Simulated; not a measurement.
# The cost of calculations on Cu3

Cu3 has 3 atoms, and is taken here as neutral and with spin multiplicity 4, which need not be its ground state. A run at the CCSD(T)/def2-TZVP level (135 basis functions) finished in 44 s, on 4 threads of an Arm Neoverse V1, building on an earlier run. Every run below took under a minute.

Neighbour distances: Cu–Cu 2.35 Å. Single points, computed with an electronic-structure code. Settings: unrestricted; no search from other starts. Each one ran with 4 threads of an Arm Neoverse V1.

| Method | Basis | Energy (hartree) | Correlation energy (hartree) | Wall time | Notes |
| --- | --- | --- | --- | --- | --- |
| BLYP-D4 | def2-TZVP (135 functions) | −4921.82590 | – | 3.6 s | started from an earlier run |
| PBE-D4 | def2-TZVP (135 functions) | −4920.79774 | – | 3.6 s | started from an earlier run |
| r²SCAN-D4 | def2-TZVP (135 functions) | −4921.47669 | – | 9.5 s | started from an earlier run |
| HF | 6-31G (81 functions) | −4915.86547 | – | 13 s |  |
| B3LYP-D4 | def2-TZVP (135 functions) | −4921.64879 | – | 8.0 s | started from an earlier run |
| HSE06-D4 | def2-TZVP (135 functions) | −4920.74710 | – | 7.0 s | started from an earlier run |
| PBE0-D4 | def2-TZVP (135 functions) | −4920.75507 | – | 8.5 s | started from an earlier run |
| PBE-QIDH | def2-TZVP (135 functions) | −4919.86194 | – | 21 s | 27 frozen orbitals; started from an earlier run |
| RPA@PBE | def2-TZVP (135 functions) | −4918.18628 | −1.66428 | 7.5 s | 27 frozen orbitals; started from an earlier run |
| CCSD(T) | def2-TZVP (135 functions) | −4917.85056 | −1.10388 | 44 s | 27 frozen orbitals; started from an earlier run |

No ratio to PBE-D4/def2-TZVP is drawn for the higher levels, because of different settings or a start from an earlier run. The T1 diagnostic reaches 0.084, so coupled cluster is less dependable here than usual.

The CCSD(T)/def2-TZVP run was launched with `dft run in.yaml --threads 4 --pin off --events-out ev --progress --plain --max-ram 3916MiB`.

Each time is the wall time of a single run on a shared host, where other jobs can slow it. The program was a development build of December 2026, and later builds may differ in speed. The results hold for the settings shown, and need not be converged.
